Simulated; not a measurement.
# How long does PBE0 take for Pb3S7?

Pb3S7 has 10 atoms, and is taken here as neutral and with spin multiplicity 3, which need not be its ground state. A run at the PBE0-D4/def2-SVP level (204 basis functions) finished in 32 s, on 4 threads of an Arm Neoverse V1. Every run below took under a minute.

Neighbour distances: Pb–S 2.56 to 2.85 Å, S–S 2.00 to 2.13 Å. Single points, run with an electronic-structure code. Settings: def2-SVP (204 functions); unrestricted; no search from other starts; core potential. Each one ran with 4 threads of an Arm Neoverse V1.

| Method | Energy (hartree) | Wall time | Notes |
| --- | --- | --- | --- |
| PBE-D4 | −3364.32945 | 14 s | started from an earlier run |
| PBE0-D4 | −3364.42126 | 32 s |  |

No ratio is drawn from the two times, since the runs differ in settings.

The PBE0-D4 run was launched with `dft run in.yaml --threads 4 --pin off --events-out ev --progress --plain --max-ram 6963MiB`.

Times are wall-clock times, each measured once on a host shared with other jobs, which makes it rough. The program was a development build of December 2026, and later builds may differ in speed. Results belong to these settings; their convergence is not shown here.
